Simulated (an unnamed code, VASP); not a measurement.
# What PBE and G₀W₀@PBE cost for B2BiAs

The system is a crystal of composition B2BiAs. A run at the G₀W₀@PBE level (4 atoms, 4×4×4 k mesh) needed 45 min in VASP, with 1 MPI rank on an AMD EPYC (Zen 5).

Cell: 4 atoms, space group R3m, edges of 6.321 Å, angles of 33.4°, 17.06 Å³ per atom. Single points, computed with VASP 6.6.1. Settings: a 4×4×4 k mesh; no spin polarisation.

| Method | Basis | Gap (eV) | Pressure (GPa) | Largest force (eV/Å) | Wall time | Hardware | Notes |
| --- | --- | --- | --- | --- | --- | --- | --- |
| PBE | PAW (As, B, Bi_d), 500 eV | 0.38 | 1.7 | 0.083 | 39 s | 1 MPI rank, AMD EPYC (Zen 5) | also forces and stress |
| r²SCAN | PAW (As, B, Bi_d), 550 eV | 0.48 | −0.1 | 0.042 | 2.3 min | 1 MPI rank, Intel Xeon | also forces, stress and fields on a grid |
| HSE06 | PAW (As, B, Bi_d), 420 eV | 0.93 | −1.9 | 0.114 | 38 min | 1 MPI rank, Intel Xeon | also forces and stress |
| G₀W₀@LDA | PAW (As_GW, B_GW, Bi_d_GW), 500 eV | 0.75 | – | – | 46 min | 1 MPI rank, AMD EPYC (Zen 5) | 270 bands; screening to 140 eV; PRECFOCK = Fast |
| G₀W₀@PBE | PAW (As_GW, B_GW, Bi_d_GW), 500 eV | 0.74 | – | – | 45 min | 1 MPI rank, AMD EPYC (Zen 5) | 270 bands; screening to 140 eV; PRECFOCK = Fast |
| G₀W₀@PBEsol | PAW (As_GW, B_GW, Bi_d_GW), 500 eV | 0.69 | – | – | 35 min | 1 MPI rank, AMD EPYC (Zen 5) | 192 bands; screening to 100 eV; PRECFOCK = Fast |

No ratio to PBE is drawn for the higher levels, since the runs differ in hardware or settings. The 0.75 eV of G₀W₀@LDA is a quasiparticle gap; its starting point has 0.38 eV. The times of r²SCAN and HSE06 include a first step with PBE, which took 47 s and 25 s. Of the 35 min for G₀W₀@PBEsol, the GW step itself took 32 min.

The cell is the same as above. Single points, run with the unnamed code. Settings: no spin polarisation.

| Method | Basis | k mesh | Gap (eV) | Pressure (GPa) | Largest force (eV/Å) | Notes |
| --- | --- | --- | --- | --- | --- | --- |
| PBE | PAW, 420 eV | 6×6×6 | 0.38 | 1.6 | 0.085 | also forces and stress |
| r²SCAN | PAW, 500 eV | 6×6×6 | 0.47 | 0.0 | 0.007 | also forces and stress |
| HSE06 | PAW, 420 eV | 4×4×4 | 0.93 | −1.7 | 0.117 | also forces, stress and bands on a path |
| G₀W₀@PBE | PAW, 420 eV | 4×4×4 | 0.73 | – | – | 256 empty bands; screening to 140 eV; plasmon pole |

No ratio to PBE is drawn for r²SCAN, HSE06 or G₀W₀@PBE, since the runs differ in hardware and settings. The 0.73 eV of G₀W₀@PBE is a quasiparticle gap; its starting point has 0.38 eV.

Starting cell: 4 atoms, space group R3m, edges of 6.355 Å, angles of 33.4°, 17.34 Å³ per atom. Relaxation of cell and atoms, computed with VASP 6.6.1. Settings: plane waves to 550 eV with PAW (As, B, Bi_d); an 8×8×8 k mesh; no spin polarisation. r²SCAN took 60 min with 1 MPI rank on an AMD EPYC (Zen 5). Result: relaxed volume 17.06 Å³/atom, gap 0.47 eV.

The time of r²SCAN includes a first relaxation with PBE, which took 6.7 min.

Each step of the G₀W₀@PBE (VASP) run was launched with `mpirun -np 1 vasp_std > vasp.out`.

Each time is the wall time of a single run on a host shared with other jobs, which makes it rough. Gaps are read on the k mesh, which can miss the band edges. Results belong to these settings; their convergence is not shown here.
